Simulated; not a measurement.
Mg3Cd13Te16: results and run times by method

The system is a periodic cell of composition Mg3Cd13Te16. A run at the HSE06 level (64 atoms, 1×1×1 k mesh) finished in 79 s, on one NVIDIA GB300 GPU and 8 threads of an Arm Neoverse V2. Every run below took under five minutes.

Cell: 64 atoms, space group P1, edges of 12.958 Å, angles of 90°, 34.00 Å³ per atom. Single point with forces, populations and analysis of states, computed with an electronic-structure code. Settings: plane waves to 420 eV with PAW; a 1×1×1 k mesh; no spin polarisation. HSE06 took 79 s on one NVIDIA GB300 GPU and 8 threads of an Arm Neoverse V2. Result: gap 1.92 eV, largest force 0.153 eV/Å.

Starting cell: 64 atoms, space group P1, edges of 12.959 Å, angles of 90°, 34.01 Å³ per atom. Relaxation of the atoms and part of the cell, computed with an electronic-structure code. Further output: populations. Settings: plane waves to 420 eV with PAW; a 1×1×1 shifted k mesh; no spin polarisation; symmetry off. PBEsol took 11 s on one NVIDIA GB300 GPU and 8 threads of an Arm Neoverse V2. Result: relaxed volume 34.00 Å³/atom, gap 1.88 eV.

The HSE06 run was launched with:
    dft run in.yaml --threads 8 --pin off --max-ram 118750MiB --runs-dir r --events-out ev --progress --plain --backend cuda --devices 0,

Each time is the wall time of a single run on a host shared with other jobs, which makes it rough. Other jobs may have used the GPU too. The program was a development build of December 2026, and later builds may differ in speed. Gaps are read on the k mesh, which can miss the band edges. Results belong to these settings; their convergence is not shown here.
